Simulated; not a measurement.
# How long does BHLYP take for C3H5BrS?

C3H5BrS (SMILES CC(Br)=CS) has 10 atoms, and is taken here as neutral and with spin multiplicity 1. A geometry optimisation at the BHLYP-D4/def2-mTZVP level (130 basis functions) took 21 s, on 2 threads of an Intel Xeon 6975P-C (Granite Rapids).

Neighbour distances at the start include: C–Br 1.86 Å, C–S 1.66 Å, C–C 1.35 to 1.49 Å, S–H 1.32 Å. Geometry optimisations, computed with an electronic-structure code.
- LDA (def2-SVP, 117 functions): 7.9 s on 2 threads of an Intel Xeon at 2.8 GHz (Skylake/Cascade Lake); energy −3083.10439 hartree, dipole 1.22 D
- BHLYP-D4 (def2-mTZVP, 130 functions): 21 s on 2 threads of an Intel Xeon 6975P-C (Granite Rapids); energy −3089.60797 hartree, dipole 1.50 D

No cost ratio is given, since the runs differ in hardware and settings.

The BHLYP-D4/def2-mTZVP run was launched with `dft run input.yaml --threads 2 --pin off --max-ram 3072MiB --backend cpu --events-out ev --progress --plain --runs-dir out`.

Times are wall-clock times, each measured once on a host shared with other jobs, which makes it rough. The times of the program are those of a development build of December 2026. Unless noted, its times include a search for a lower state from other starts. The results hold for the settings shown, and need not be converged.
